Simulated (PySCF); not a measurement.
# What PBE0 and B3LYP cost for C4H9FOSi

C4H9FOSi (SMILES FC1C[SiH2]CCO1) has 16 atoms, and is taken here as neutral and with spin multiplicity 1. An NMR calculation at the B3LYP/pcSseg-1 level (171 basis functions) needed 38 s in PySCF, on 1 thread of an Arm Neoverse N1.

Neighbour distances include: Si–C 1.89 Å, C–F 1.38 Å, C–O 1.38 to 1.42 Å, C–C 1.52 to 1.53 Å. NMR calculations, run with PySCF 2.14.0 (with in-house routines). Settings: pcSseg-1 (171 functions); density fitting. Hardware for each run: 1 thread of an Arm Neoverse N1.

| Method | Mean C shielding (ppm) | Mean H shielding (ppm) | HOMO–LUMO gap (eV) | Wall time | Notes |
| --- | --- | --- | --- | --- | --- |
| B3LYP | 129.8 | 28.51 | 8.33 | 38 s |  |
| PBE0 | 136.8 | 28.39 | 8.82 | 42 s | also field gradients |

No ratio is drawn from the two times, since the runs differ in settings.

Each time is the wall time of a single run on a host shared with other jobs, which makes it rough. The results hold for the settings shown, and need not be converged.
